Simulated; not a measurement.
# What LDA and CCSD(T) cost for C6H6F2O4Zr

C6H6F2O4Zr has 19 atoms, and is taken here as neutral and with spin multiplicity 1. A run at the CCSD(T)/def2-SVP level (229 basis functions) finished in 9.0 s, on one NVIDIA H100 GPU and 2 threads of an AMD EPYC 7R13 (Zen 3), building on an earlier run. Every run below took under ten seconds.

Neighbour distances include: Zr–F 1.92 Å, Zr–O 2.13 to 2.22 Å, C–O 1.27 to 1.28 Å, C–C 1.40 to 1.41 Å. Single points, run with an electronic-structure code. Settings: no search from other starts. Hardware for each run: one NVIDIA H100 GPU and 2 threads of an AMD EPYC 7R13 (Zen 3).

| Method | Basis | Energy (hartree) | Correlation energy (hartree) | HOMO–LUMO gap (eV) | Dipole (D) | Wall time | Notes |
| --- | --- | --- | --- | --- | --- | --- | --- |
| LDA | def2-TZVP (448 functions) | −774.90710 | – | 3.03 | – | 7.0 s | density fitting; core potential; started from an earlier run |
| BLYP-D4 | def2-TZVP (448 functions) | −780.40791 | – | 3.06 | – | 7.5 s | density fitting; core potential; started from an earlier run |
| r²SCAN-D4 | def2-TZVP (448 functions) | −780.19762 | – | 3.41 | 5.73 | 8.5 s | density fitting; core potential; started from an earlier run; also forces |
| HF | STO-3G (93 functions) | −4222.99287 | – | 11.64 | – | 6.0 s |  |
| HSE06 | def2-TZVP (448 functions) | −779.67019 | – | – | – | 5.5 s | density fitting; core potential |
| PBE0-D4 | def2-TZVP (448 functions) | −779.72538 | – | 5.01 | – | 7.0 s | density fitting; core potential; started from an earlier run |
| PBE-QIDH | def2-TZVP (448 functions) | −779.51984 | – | – | – | 7.5 s | 12 frozen orbitals; density fitting; core potential; started from an earlier run |
| MP2 | def2-TZVP (448 functions) | −778.84064 | −2.65297 | – | – | 4.9 s | 12 frozen orbitals; core potential; started from an earlier run |
| RPA@PBE | def2-TZVP (448 functions) | −780.04810 | −4.05986 | – | – | 7.0 s | 12 frozen orbitals; core potential; started from an earlier run |
| CCSD(T) | def2-SVP (229 functions) | −777.55306 | −2.22947 | – | – | 9.0 s | 12 frozen orbitals; core potential; started from an earlier run |

No ratio to LDA/def2-TZVP is drawn for the higher levels, because of different settings or a start from an earlier run.

The CCSD(T)/def2-SVP run was launched with `dft run in.yaml --threads 2 --pin off --events-out ev --progress --plain --max-ram 32768MiB --backend cuda --devices 0, --max-vram 18GiB`.

Each time is the wall time of a single run on a host shared with other jobs, which makes it rough. Other jobs may have used the GPU too. The program was a development build of December 2026, and later builds may differ in speed. Results belong to these settings; their convergence is not shown here.
